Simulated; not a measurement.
# How long does PBE0 take for CHISi?

CHISi (SMILES [SiH]#CI) has 4 atoms, and is taken here as neutral and with spin multiplicity 1. A geometry optimisation at the PBE0-D4/def2-TZVP level (124 basis functions) took 65 s, on 2 threads of an Arm Neoverse V2.

Neighbour distances: C–I 2.19 Å, Si–C 1.72 Å, Si–H 1.46 Å. Single points, computed with an electronic-structure code. Each run used 1 thread of an Intel Xeon at 2.5 GHz (Skylake/Cascade Lake).
- r²SCAN-D4 (def2-SVP, 63 functions; no search from other starts; core potential): 2.8 s; energy −625.64993 hartree
- HF (STO-3G, 42 functions): 1.3 s; energy −7174.00882 hartree

No ratio is drawn from the two times, since the runs differ in settings.

Neighbour distances at the start: C–I 2.19 Å, Si–C 1.72 Å, Si–H 1.46 Å. Geometry optimisation, computed with an electronic-structure code. Settings: def2-TZVP (124 functions); core potential. PBE0-D4 took 65 s on 2 threads of an Arm Neoverse V2. Result: energy −625.69522 hartree, dipole 0.42 D.

The PBE0-D4/def2-TZVP run was launched with `dft run in.yaml --threads 2 --pin off --events-out ev --progress --plain --max-ram 4352MiB`.

Times are wall-clock times, each measured once on a host shared with other jobs, which makes it rough. The program was a development build of December 2026, and later builds may differ in speed. Unless noted, its times include a search for a lower state from other starts. The results hold for the settings shown, and need not be converged.
